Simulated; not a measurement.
# The cost of calculations on CH5OS

CH5OS has 8 atoms, and is taken here with a charge of +1 and with spin multiplicity 1. A run at the CCSD(T)/def2-TZVPP level (174 basis functions) finished in 30 s, on 2 threads of an Intel Xeon Platinum 8375C (Ice Lake). Every run below took under a minute.

Neighbour distances: S–O 1.43 Å, S–H 1.38 Å, C–H 1.09 to 1.15 Å. No bond of normal length joins CH4 and HSO, which come within 1.87 Å. Single points, computed with an electronic-structure code. Settings: def2-TZVPP (174 functions). Hardware for each run: 2 threads of an Intel Xeon Platinum 8375C (Ice Lake).

| Method | Energy (hartree) | Correlation energy (hartree) | HOMO–LUMO gap (eV) | Wall time | Notes |
| --- | --- | --- | --- | --- | --- |
| PBE-D4 | −513.89884 | – | – | 1.8 s |  |
| r²SCAN-D4 | −514.10674 | – | – | 2.9 s |  |
| B3LYP-D4 | −514.22175 | – | – | 2.7 s |  |
| PBE0-D4 | −513.92177 | – | 4.74 | 2.7 s |  |
| ωB97M-V | −514.11029 | – | – | 6.5 s |  |
| CCSD(T) | −513.49899 | −0.67143 | – | 30 s | 7 frozen orbitals |

On like hardware and at like settings, r²SCAN-D4 took about 1.6 times as long as PBE-D4, ωB97M-V about 3.6 times and CCSD(T) about 17 times.

The CCSD(T) run was launched with `dft run in.yaml --threads 2 --pin off --events-out ev --progress --plain --max-ram 4352MiB`.

Each time is the wall time of a single run on a host shared with other jobs, which makes it rough. The program was a development build of December 2026, and later builds may differ in speed. Unless noted, its times include a search for a lower state from other starts. Results belong to these settings; their convergence is not shown here.
